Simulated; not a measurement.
The cost of calculations on CH5NO

CH5NO (SMILES [NH]C[OH2+]) has 8 atoms, and is taken here with a charge of +1 and with spin multiplicity 2. A run at the r²SCAN-D4/def2-SVP level (67 basis functions) finished in 2.9 s, on 1 thread of an Arm Neoverse V1. Every run below took under ten seconds.

Neighbour distances include: C–O 1.54 Å, C–N 1.34 Å, O–H 0.99 Å, N–H 1.01 Å. Single points, run with an electronic-structure code. Settings: unrestricted. Each one ran with 1 thread of an Arm Neoverse V1.

Method     Basis                    Energy (hartree)  Wall time  Notes
r²SCAN-D4  def2-SVP (67 functions)  −170.49239        2.9 s      no search from other starts
HF         STO-3G (20 functions)    −167.62039        0.12 s

No cost ratio is given, since the runs differ in settings.

The r²SCAN-D4/def2-SVP run was launched with:
    dft run input.yaml --threads 1 --pin off --max-ram 2610MiB --events-out events.jsonl --progress --plain --runs-dir runs

Times are wall-clock times, each measured once on a host shared with other jobs, which makes it rough. The program was a development build of December 2026, and later builds may differ in speed. Unless noted, its times include a search for a lower state from other starts. The results hold for the settings shown, and need not be converged.
